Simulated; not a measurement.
# What PBE0 and CCSD(T) cost for CH5AlMgSn

CH5AlMgSn has 9 atoms, and is taken here as neutral and with spin multiplicity 1. A run at the CCSD(T)/def2-SVP level (101 basis functions) took 12 s, on 2 threads of an Arm Neoverse V1. Every run below took under a minute.

Neighbour distances include: Al–Sn 2.99 Å, Mg–Sn 2.82 Å, Sn–C 2.26 Å, Mg–Al 2.91 Å. Single points, computed with an electronic-structure code. Settings: core potential. Hardware for each run: 2 threads of an Arm Neoverse V1.
- PBE0 (def2-TZVPD, 216 functions; also forces): 10 s; energy −697.66956 hartree, HOMO–LUMO gap 2.93 eV, dipole 3.06 D
- MP2 (def2-TZVPP, 225 functions; 11 frozen orbitals): 9.6 s; energy −696.44546 hartree, correlation energy −0.79713 hartree
- CCSD(T) (def2-SVP, 101 functions; 11 frozen orbitals): 12 s; energy −695.86729 hartree, correlation energy −0.42958 hartree

No ratio to PBE0/def2-TZVPD is drawn for MP2/def2-TZVPP or CCSD(T)/def2-SVP, since the runs differ in settings.

The CCSD(T)/def2-SVP run was launched with `dft run input.yaml --threads 2 --pin off --max-ram 4350MiB --events-out events.jsonl --progress --plain --runs-dir runs`.

Times are wall-clock times, each measured once on a host shared with other jobs, which makes it rough. The times of the program are those of a development build of December 2026. Unless noted, its times include a search for a lower state from other starts. Results belong to these settings; their convergence is not shown here.
